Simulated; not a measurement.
How long does CCSD(T) take for C2H4AlF?

C2H4AlF (SMILES FC=[CH][AlH2]) has 8 atoms, and is taken here as neutral and with spin multiplicity 1. A run at the CCSD(T)/def2-TZVPP level (191 basis functions) took 79 s, on 2 threads of an Arm Neoverse N1. Every run below took under five minutes.

Neighbour distances include: Al–C 1.93 Å, C–F 1.34 Å, C–C 1.33 Å, Al–H 1.58 to 1.59 Å. Single points, run with an electronic-structure code. Hardware for each run: 2 threads of an Arm Neoverse N1.

Method      Basis                       Energy (hartree)  Correlation energy (hartree)  HOMO–LUMO gap (eV)  Dipole (D)  Wall time  Notes
LDA         def2-TZVPP (191 functions)  −418.49713        –                             4.34                –           1.8 s
BLYP-D4     def2-TZVPP (191 functions)  −420.90277        –                             4.33                –           3.3 s
B97M-V      def2-TZVPP (191 functions)  −420.84447        –                             4.76                –           14 s
r²SCAN-D4   def2-TZVPP (191 functions)  −420.81252        –                             4.88                0.34        8.0 s      also forces
HF          def2-TZVPD (193 functions)  −419.46547        –                             –                   0.83        4.2 s      also forces
HSE06-D4    def2-TZVPP (191 functions)  −420.60856        –                             5.57                –           4.4 s
PBE0-D4     def2-TZVPP (191 functions)  −420.62361        –                             6.34                –           4.3 s
r²SCANh-D4  def2-TZVPP (191 functions)  −420.80103        –                             5.60                –           8.5 s
PBE-QIDH    def2-TZVPP (191 functions)  −420.50497        –                             –                   –           8.0 s      8 frozen orbitals
MP2         def2-QZVPP (361 functions)  −420.17740        −0.69667                      –                   –           25 s       8 frozen orbitals
RPA@PBE     def2-TZVPP (191 functions)  −420.48383        −1.06723                      –                   –           8.0 s      8 frozen orbitals
CCSD(T)     def2-TZVPP (191 functions)  −420.16812        −0.70247                      –                   –           79 s       8 frozen orbitals

At the same numerical settings on the same kind of machine, PBE-QIDH/def2-TZVPP took about 4.6 times as long as LDA/def2-TZVPP, RPA@PBE/def2-TZVPP about 4.6 times and CCSD(T)/def2-TZVPP about 45 times. No ratio to LDA/def2-TZVPP is drawn for r²SCAN-D4/def2-TZVPP or MP2/def2-QZVPP, since the runs differ in settings.

The CCSD(T)/def2-TZVPP run was launched with:
    dft run in.yaml --threads 2 --pin off --events-out ev --progress --plain --max-ram 4352MiB

Times are wall-clock times, each measured once on a host shared with other jobs, which makes it rough. The times of the program are those of a development build of December 2026. Unless noted, its times include a search for a lower state from other starts. Results belong to these settings; their convergence is not shown here.
